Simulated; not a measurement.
Li12F12: results and run times by method

Li12F12 has 24 atoms, and is taken here with a charge of +1 and with spin multiplicity 2. A run at the PBE0-D4/def2-SVP level (276 basis functions) finished in 26 s, on 4 threads of an Intel Xeon Platinum 8488C (Sapphire Rapids), building on an earlier run. Every run below took under a minute.

Neighbour distances: Li–F 1.74 to 1.85 Å, Li–Li 2.45 to 3.20 Å. Single points, computed with an electronic-structure code. Settings: def2-SVP (276 functions); unrestricted; no search from other starts; started from an earlier run. Each run used 4 threads of an Intel Xeon Platinum 8488C (Sapphire Rapids).

Method   Energy (hartree)  Wall time
PBE-D4   −1287.37847       18 s
PBE0-D4  −1287.38315       26 s

No ratio is drawn from the two times, because of a start from an earlier run.

The PBE0-D4 run was launched with:
    dft run in.yaml --threads 4 --pin off --events-out ev --progress --plain --max-ram 6963MiB

Each time is the wall time of a single run on a shared host, where other jobs can slow it. The times of the program are those of a development build of December 2026. Results belong to these settings; their convergence is not shown here.
